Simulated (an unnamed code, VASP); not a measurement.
# RhBiS: results and run times by method

The system is a crystal of composition RhBiS. A relaxation of cell and atoms at the r²SCAN+rVV10 level (6 atoms, 6×6×6 k mesh) finished in 3.1 min in the unnamed code, on 2 threads of an Arm Neoverse V1.

Starting cell: 6 atoms, space group R-3m, edges of 7.326 Å, angles of 35.1°, 19.36 Å³ per atom. Relaxation of cell and atoms, run with the unnamed code. Settings: plane waves to 500 eV with PAW; a 6×6×6 k mesh; no spin polarisation. r²SCAN+rVV10 took 3.1 min on 2 threads of an Arm Neoverse V1. Result: relaxed volume 19.74 Å³/atom, no gap.

The cell is the same as at the start above. Single point with forces and stress, computed with VASP 6.6.1. Settings: plane waves to 500 eV with PAW (Bi_d, Rh_pv, S); a 6×6×6 k mesh; no spin polarisation; PBEsol with 1 MPI rank on an Intel Xeon. Result: no gap, pressure 0.0 GPa, largest force 0.010 eV/Å.

The r²SCAN+rVV10 run was launched with `dft run input.yaml --threads 2 --pin off --max-ram 2211MiB --backend cpu --events-out ev --progress --plain --runs-dir out`.

Each time is the wall time of a single run on a shared host, where other jobs can slow it. The times of the unnamed code are those of a development build of December 2026. The results hold for the settings shown, and need not be converged.
